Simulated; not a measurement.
What ωB97 and LC-ωPBE cost for SbP

SbP has 2 atoms, and is taken here with a charge of −1 and with spin multiplicity 2. A run at the LC-ωPBE/def2-TZVPD level (99 basis functions) needed 8.0 s, on 2 threads of an AMD EPYC 7R13 (Zen 3). Every run below took under ten seconds.

Neighbour distances: Sb–P 2.18 Å. Single points with forces, computed with an electronic-structure code. Settings: core potential. Each one ran with 2 threads of an AMD EPYC 7R13 (Zen 3).

Method   Basis                       Energy (hartree)  Wall time  Notes
LC-ωPBE  def2-TZVPD (99 functions)   −581.54726        8.0 s      unrestricted
ωB97     def2-mTZVPP (63 functions)  −581.64267        2.6 s      restricted open-shell

No ratio is drawn from the two times, since the runs differ in settings.

The LC-ωPBE/def2-TZVPD run was launched with:
    dft run in.yaml --threads 2 --pin off --events-out ev --progress --plain --max-ram 20480MiB --backend cpu

Times are wall-clock times, each measured once on a host shared with other jobs, which makes it rough. The program was a development build of December 2026, and later builds may differ in speed. Unless noted, its times include a search for a lower state from other starts. Results belong to these settings; their convergence is not shown here.
